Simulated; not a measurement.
C6H10Si: results and run times by method

C6H10Si (SMILES C#CC1CCC1[SiH3]) has 17 atoms, and is taken here as neutral and with spin multiplicity 1. A run at the CCSD(T)/def2-SVP level (152 basis functions) finished in 91 s, on 2 threads of an Intel Xeon at 2.5 GHz (Skylake/Cascade Lake). Every run below took under five minutes.

Neighbour distances: Si–C 1.89 Å, C–C 1.22 to 1.57 Å, Si–H 1.49 to 1.50 Å, C–H 1.07 to 1.11 Å. Single points, computed with an electronic-structure code. Each one ran with 2 threads of an Intel Xeon at 2.5 GHz (Skylake/Cascade Lake).

Method   Basis                       Energy (hartree)  Correlation energy (hartree)  Wall time  Notes
MP2      def2-TZVPP (368 functions)  −523.06148        −1.10753                      48 s       11 frozen orbitals
CCSD(T)  def2-SVP (152 functions)    −522.61987        −1.02034                      91 s       11 frozen orbitals

No cost ratio is given, since the runs differ in settings.

Another geometry was used too. Neighbour distances: Si–C 1.90 Å, C–C 1.20 to 1.55 Å, Si–H 1.46 to 1.47 Å, C–H 1.05 to 1.09 Å. Single point, run with an electronic-structure code. Settings: def2-SVP (152 functions); no search from other starts. r²SCAN-D4 took 1.9 s on 4 threads of an Arm Neoverse V2. Result: energy −523.60234 hartree.

The CCSD(T)/def2-SVP run was launched with:
    dft run input.yaml --threads 2 --pin off --max-ram 5220MiB --events-out events.jsonl --progress --plain --runs-dir runs

Times are wall-clock times, each measured once on a shared host, where other jobs can slow it. The program was a development build of December 2026, and later builds may differ in speed. Unless noted, its times include a search for a lower state from other starts. The results hold for the settings shown, and need not be converged.
